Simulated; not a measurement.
# Timings for Ta15N13: PBEsol and r²SCAN

The system is a slab of composition Ta15N13. A relaxation of the atoms at the r²SCAN level (28 atoms, 8×7×1 k mesh) needed 11 min, on 4 threads of an AMD EPYC 9R45 (Zen 5).

Starting cell: 28 atoms, edges of 5.200, 5.959 and 25.592 Å, angles of 90°, 90° and 115.9°. Relaxation of the atoms, computed with an electronic-structure code. Further output: fields on a grid. Settings: plane waves to 500 eV with PAW; an 8×7×1 k mesh; no spin polarisation. r²SCAN took 11 min on 4 threads of an AMD EPYC 9R45 (Zen 5). Result: no gap.

Another structure of this composition, at the start: 28 atoms, edges of 2.904, 9.015 and 25.410 Å, angles of 90°. Relaxation of the atoms, computed with an electronic-structure code. Further output: fields on a grid. Settings: plane waves to 420 eV with PAW; a 12×4×1 k mesh; no spin polarisation. PBEsol took 10 min on 4 threads of an Intel Xeon 6975P-C (Granite Rapids). Result: no gap.

The r²SCAN run was launched with `dft run input.yaml --threads 4 --pin off --max-ram 10240MiB --backend cpu --events-out ev --progress --plain --runs-dir out`.

Each time is the wall time of a single run on a shared host, where other jobs can slow it. The times of the program are those of a development build of December 2026. The results hold for the settings shown, and need not be converged.
